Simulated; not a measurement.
# The cost of calculations on GaSi2NH3

GaSi2NH3 (SMILES [H].[N]1[SiH][Ga][SiH]1) has 7 atoms, and is taken here as neutral and with spin multiplicity 2. A run at the r²SCAN-D4/def2-SVP level (97 basis functions) took 4.2 s, on 2 threads of an Intel Xeon Platinum 8259CL (Cascade Lake). Every run below took under a minute.

Neighbour distances: Ga–Si 2.73 Å, Si–N 1.68 Å, Si–H 1.49 Å. No bond of normal length joins GaSi2NH2 and H, which come within 2.13 Å. Single points, computed with an electronic-structure code. Settings: unrestricted. Hardware for each run: 2 threads of an Intel Xeon Platinum 8259CL (Cascade Lake).

| Method | Basis | Energy (hartree) | Wall time | Notes |
| --- | --- | --- | --- | --- |
| r²SCAN-D4 | def2-SVP (97 functions) | −2559.71349 | 4.2 s | no search from other starts |
| HF | STO-3G (44 functions) | −2527.48937 | 21 s |  |

No ratio is drawn from the two times, since the runs differ in settings. ⟨S²⟩ of the unrestricted determinant reaches 2.45, against 0.75 for a pure spin state.

The r²SCAN-D4/def2-SVP run was launched with `dft run input.yaml --threads 2 --pin off --max-ram 4350MiB --events-out events.jsonl --progress --plain --runs-dir runs`.

Times are wall-clock times, each measured once on a shared host, where other jobs can slow it. The times of the program are those of a development build of December 2026. Unless noted, its times include a search for a lower state from other starts. Results belong to these settings; their convergence is not shown here.
